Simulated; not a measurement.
How long does MP2 take for GeHF3?

GeHF3 has 5 atoms, and is taken here with a charge of +1 and with spin multiplicity 2. A run at the MP2/def2-TZVP level (147 basis functions) needed 4.8 s, on 1 thread of an AMD EPYC 7R13 (Zen 3).

Neighbour distances: Ge–F 1.67 Å. No bond of normal length joins GeF3 and H, which come within 1.91 Å. Single points, run with an electronic-structure code. Settings: def2-TZVP (147 functions); unrestricted. Hardware for each run: 1 thread of an AMD EPYC 7R13 (Zen 3).

Method   Energy (hartree)  Correlation energy (hartree)  Wall time  Notes
PBE      −2376.31731       –                             3.9 s
HF       −2374.06275       –                             3.9 s
B3LYP    −2376.94439       –                             5.7 s
ωB97M-V  −2376.71204       –                             16 s
MP2      −2375.03924       −0.97647                      4.8 s      12 frozen orbitals

No ratio to PBE is drawn for B3LYP, ωB97M-V or MP2, because of searches for a lower state.

The MP2 run was launched with:
    dft run run.yaml --threads 1 --pin off --max-ram 3480MiB --events-out events.jsonl --progress --plain --runs-dir runs

Times are wall-clock times, each measured once on a shared host, where other jobs can slow it. The times of the program are those of a development build of December 2026. Unless noted, its times include a search for a lower state from other starts. Results belong to these settings; their convergence is not shown here.
